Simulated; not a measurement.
# How long does r²SCAN take for Rb3In2?

The system is a crystal of composition Rb3In2. A relaxation of cell and atoms at the r²SCAN level (5 atoms, 6×6×6 k mesh) needed 4.8 min, on 1 thread of a virtual AMD Turin (Zen 5).

Starting cell: 5 atoms, space group R-3m, edges of 6.918 Å, angles of 48.9°, 34.52 Å³ per atom. Relaxation of cell and atoms, run with an electronic-structure code. Further output: fields on a grid. Settings: plane waves to 500 eV with PAW; a 6×6×6 k mesh; no spin polarisation. r²SCAN took 4.8 min on 1 thread of a virtual AMD Turin (Zen 5). Result: relaxed volume 41.57 Å³/atom, no gap.

Starting cell: 5 atoms, space group R-3m, edges of 6.870 Å, angles of 49°, 33.97 Å³ per atom. Relaxation of cell and atoms, run with an electronic-structure code. Further output: fields on a grid. Settings: plane waves to 420 eV with PAW; a 6×6×6 k mesh; no spin polarisation. PBEsol took 10 min on 1 thread of an Arm Neoverse V2. Result: relaxed volume 58.49 Å³/atom, no gap.

The r²SCAN run was launched with `dft run input.yaml --threads 1 --pin off --max-ram 2560MiB --backend cpu --events-out ev --progress --plain --runs-dir out`.

Times are wall-clock times, each measured once on a host shared with other jobs, which makes it rough. The times of the program are those of a development build of December 2026. Results belong to these settings; their convergence is not shown here.
